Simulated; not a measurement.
# How long does CCSD(T) take for C3H5ClN2Si?

C3H5ClN2Si (SMILES [SiH3]c1[nH]cnc1Cl) has 12 atoms, and is taken here as neutral and with spin multiplicity 1. A run at the CCSD(T)/def2-SVP level (131 basis functions) took 66 s, on 2 threads of an AMD EPYC (Zen 3). Every run below took under five minutes.

Neighbour distances include: C–Cl 1.72 Å, Si–C 1.86 Å, C–N 1.32 to 1.39 Å, C–C 1.39 Å. Single points, computed with an electronic-structure code. Hardware for each run: 2 threads of an AMD EPYC (Zen 3).

| Method | Basis | Energy (hartree) | Correlation energy (hartree) | Wall time | Notes |
| --- | --- | --- | --- | --- | --- |
| MP2 | def2-TZVPP (309 functions) | −975.12708 | −1.18850 | 35 s | 15 frozen orbitals |
| CCSD(T) | def2-SVP (131 functions) | −974.45986 | −1.03566 | 66 s | 15 frozen orbitals |

No ratio is drawn from the two times, since the runs differ in settings.

Another geometry was used too. Neighbour distances include: C–Cl 1.70 Å, Si–C 1.87 Å, C–N 1.31 to 1.37 Å, C–C 1.38 Å. Single point, run with an electronic-structure code. Settings: def2-SVP (131 functions); no search from other starts. r²SCAN-D4 took 7.8 s on 2 threads of an AMD EPYC (Zen 3). Result: energy −975.93520 hartree, HOMO–LUMO gap 5.02 eV.

The CCSD(T)/def2-SVP run was launched with `dft run input.yaml --threads 2 --pin off --max-ram 5220MiB --events-out events.jsonl --progress --plain --runs-dir runs`.

Times are wall-clock times, each measured once on a shared host, where other jobs can slow it. The times of the program are those of a development build of December 2026. Unless noted, its times include a search for a lower state from other starts. Results belong to these settings; their convergence is not shown here.
